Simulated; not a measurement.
# GeSi2H2F: results and run times by method

GeSi2H2F has 6 atoms, and is taken here with a charge of −1 and with spin multiplicity 1. A run at the CCSD(T)/def2-SVPD level (125 basis functions) needed 19 s, on 2 threads of an Intel Xeon Platinum 8259CL (Cascade Lake). Every run below took under a minute.

Neighbour distances include: Ge–Si 2.36 to 2.55 Å, Si–Si 2.28 Å, Si–F 1.71 Å, Ge–H 1.88 Å. Single points, run with an electronic-structure code. Each run used 2 threads of an Intel Xeon Platinum 8259CL (Cascade Lake).

| Method | Basis | Energy (hartree) | Correlation energy (hartree) | HOMO–LUMO gap (eV) | Wall time | Notes |
| --- | --- | --- | --- | --- | --- | --- |
| PBE0 | def2-TZVPD (198 functions) | −2756.58411 | – | 3.90 | 7.5 s | also forces |
| MP2 | def2-TZVPPD (224 functions) | −2754.68819 | −0.75474 | – | 8.7 s | 20 frozen orbitals |
| CCSD(T) | def2-SVPD (125 functions) | −2754.03319 | −0.68675 | – | 19 s | 20 frozen orbitals |

No ratio to PBE0/def2-TZVPD is drawn for MP2/def2-TZVPPD or CCSD(T)/def2-SVPD, since the runs differ in settings.

The CCSD(T)/def2-SVPD run was launched with `dft run input.yaml --threads 2 --pin off --max-ram 4350MiB --events-out events.jsonl --progress --plain --runs-dir runs`.

Times are wall-clock times, each measured once on a host shared with other jobs, which makes it rough. The program was a development build of December 2026, and later builds may differ in speed. Unless noted, its times include a search for a lower state from other starts. The results hold for the settings shown, and need not be converged.
